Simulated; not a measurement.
# CH3BrSi2 at 2 levels of theory: results, times and hardware

CH3BrSi2 (SMILES C[Si](=[Si])Br) has 7 atoms, and is taken here as neutral and with spin multiplicity 3, which need not be its ground state. A run at the r²SCAN-D4/def2-SVP level (97 basis functions) needed 12 s, on 1 thread of an AMD EPYC (Zen 3).

Neighbour distances: Si–Br 2.42 Å, Si–Si 2.20 Å, Si–C 1.92 Å, C–H 1.09 Å. Single points, computed with an electronic-structure code. Settings: unrestricted. Each run used 1 thread of an AMD EPYC (Zen 3).

| Method | Basis | Energy (hartree) | Wall time | Notes |
| --- | --- | --- | --- | --- |
| r²SCAN-D4 | def2-SVP (97 functions) | −3192.39534 | 12 s | no search from other starts |
| HF | STO-3G (44 functions) | −3154.94584 | 4.5 s |  |

No ratio is drawn from the two times, since the runs differ in settings.

The r²SCAN-D4/def2-SVP run was launched with `dft run input.yaml --threads 1 --pin off --max-ram 2610MiB --events-out events.jsonl --progress --plain --runs-dir runs`.

Each time is the wall time of a single run on a shared host, where other jobs can slow it. The program was a development build of December 2026, and later builds may differ in speed. Unless noted, its times include a search for a lower state from other starts. Results belong to these settings; their convergence is not shown here.
